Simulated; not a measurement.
# How long does r²SCAN take for C4H8F2SSi?

C4H8F2SSi (SMILES FC(F)[SiH2]SC1CC1) has 16 atoms, and is taken here as neutral and with spin multiplicity 1. A run at the r²SCAN-D4/def2-SVP level (160 basis functions) needed 3.0 s, on 4 threads of an Arm Neoverse V1. Every run below took under ten seconds.

Neighbour distances include: Si–S 2.13 Å, C–S 1.81 Å, Si–C 1.94 Å, C–F 1.36 to 1.37 Å. Single points, run with an electronic-structure code. Hardware for each run: 4 threads of an Arm Neoverse V1.
- r²SCAN-D4 (def2-SVP, 160 functions; no search from other starts): 3.0 s; energy −1043.87202 hartree
- HF (STO-3G, 56 functions): 0.26 s; energy −1029.13062 hartree

No cost ratio is given, since the runs differ in settings.

The r²SCAN-D4/def2-SVP run was launched with `dft run input.yaml --threads 4 --pin off --max-ram 7830MiB --events-out events.jsonl --progress --plain --runs-dir runs`.

Times are wall-clock times, each measured once on a host shared with other jobs, which makes it rough. The times of the program are those of a development build of December 2026. Unless noted, its times include a search for a lower state from other starts. The results hold for the settings shown, and need not be converged.
